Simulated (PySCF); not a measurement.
What PBE and PBE0 cost for C4H7P2Si

C4H7P2Si (SMILES Cc1pc([SiH3])c[p-]1) has 14 atoms, and is taken here with a charge of −1 and with spin multiplicity 1. An NMR calculation at the PBE0/pcSseg-1 level (175 basis functions) finished in 25 s in PySCF, on 1 thread of an Arm Neoverse V2. Every run below took under a minute.

Neighbour distances include: C–P 1.74 to 1.76 Å, Si–C 1.86 Å, C–C 1.38 to 1.51 Å, Si–H 1.48 Å. NMR calculations with field gradients, run with PySCF 2.14.0 (with in-house routines). Settings: density fitting.

Method  Basis                     Mean C shielding (ppm)  Mean H shielding (ppm)  HOMO–LUMO gap (eV)  Wall time  Hardware                   Notes
PBE     6-311G** (192 functions)  64.0                    27.24                   3.53                41 s       1 thread, Arm Neoverse V1  also a triplet excitation
PBE0    pcSseg-1 (175 functions)  59.3                    27.24                   5.14                25 s       1 thread, Arm Neoverse V2  also fields on a grid

No cost ratio is given, since the runs differ in hardware and settings.

Each time is the wall time of a single run on a host shared with other jobs, which makes it rough. The results hold for the settings shown, and need not be converged.
